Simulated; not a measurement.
# The cost of calculations on Cu4Al2

Cu4Al2 has 6 atoms, and is taken here as neutral and with spin multiplicity 1. A run at the PBE0-D4/def2-TZVPD level (278 basis functions) took 7.0 s, on 4 threads of an AMD EPYC 9R45 (Zen 5). Every run below took under ten seconds.

Neighbour distances: Cu–Cu 2.45 to 2.54 Å, Cu–Al 2.42 to 2.80 Å. Single points, computed with an electronic-structure code. Settings: def2-TZVPD (278 functions); no search from other starts. Each run used 4 threads of an AMD EPYC 9R45 (Zen 5).
- PBE-D4 (started from an earlier run): 2.2 s; energy −7045.88897 hartree, HOMO–LUMO gap 0.79 eV
- HF (started from an earlier run): 6.5 s; energy −7039.52294 hartree, HOMO–LUMO gap 5.21 eV
- PBE0-D4: 7.0 s; energy −7045.86489 hartree, HOMO–LUMO gap 2.00 eV

No ratio to PBE-D4 is drawn for PBE0-D4, since the runs differ in settings.

The PBE0-D4 run was launched with `dft run in.yaml --threads 4 --pin off --events-out ev --progress --plain --max-ram 4787MiB`.

Times are wall-clock times, each measured once on a shared host, where other jobs can slow it. The program was a development build of December 2026, and later builds may differ in speed. The results hold for the settings shown, and need not be converged.
